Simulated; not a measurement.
# How long does RPA@PBE take for Mo2S4?

Mo2S4 has 6 atoms, and is taken here as neutral and with spin multiplicity 1. A run at the RPA@PBE/def2-TZVP level (228 basis functions) finished in 33 s, on 4 threads of an Arm Neoverse V1, building on an earlier run. Every run below took under a minute.

Neighbour distances: Mo–Mo 2.37 Å, Mo–S 2.11 to 2.30 Å. Single points, computed with an electronic-structure code. Settings: no search from other starts. Hardware for each run: 4 threads of an Arm Neoverse V1.

| Method | Basis | Energy (hartree) | Correlation energy (hartree) | HOMO–LUMO gap (eV) | Dipole (D) | Wall time | Notes |
| --- | --- | --- | --- | --- | --- | --- | --- |
| PBE-D4 | def2-TZVP (228 functions) | −1728.87296 | – | 0.37 | – | 4.4 s | core potential; started from an earlier run |
| r²SCAN-D4 | def2-TZVP (228 functions) | −1729.42358 | – | 0.60 | 3.99 | 13 s | core potential; started from an earlier run; also forces |
| HF | STO-3G (90 functions) | −9444.73146 | – | 7.08 | – | 2.7 s |  |
| B3LYP | def2-SVPD (176 functions) | −1728.93886 | – | – | 3.88 | 7.5 s | core potential; also forces |
| CAM-B3LYP-D4 | def2-TZVP (228 functions) | −1729.33199 | – | 3.95 | – | 11 s | core potential; started from an earlier run |
| PBE0-D4 | def2-TZVP (228 functions) | −1728.85838 | – | 2.08 | – | 12 s | core potential; started from an earlier run |
| PBE-QIDH | def2-TZVP (228 functions) | −1728.36260 | – | – | – | 17 s | 20 frozen orbitals; core potential; started from an earlier run |
| MP2 | def2-TZVP (228 functions) | −1727.00601 | −1.75719 | – | – | 43 s | 20 frozen orbitals; core potential; started from an earlier run |
| RPA@PBE | def2-TZVP (228 functions) | −1727.55281 | −2.40907 | – | – | 33 s | 20 frozen orbitals; core potential; started from an earlier run |

No ratio to PBE-D4/def2-TZVP is drawn for the higher levels, because of different settings or a start from an earlier run.

The RPA@PBE/def2-TZVP run was launched with `dft run in.yaml --threads 4 --pin off --events-out ev --progress --plain --max-ram 4787MiB`.

Times are wall-clock times, each measured once on a shared host, where other jobs can slow it. The program was a development build of December 2026, and later builds may differ in speed. Results belong to these settings; their convergence is not shown here.
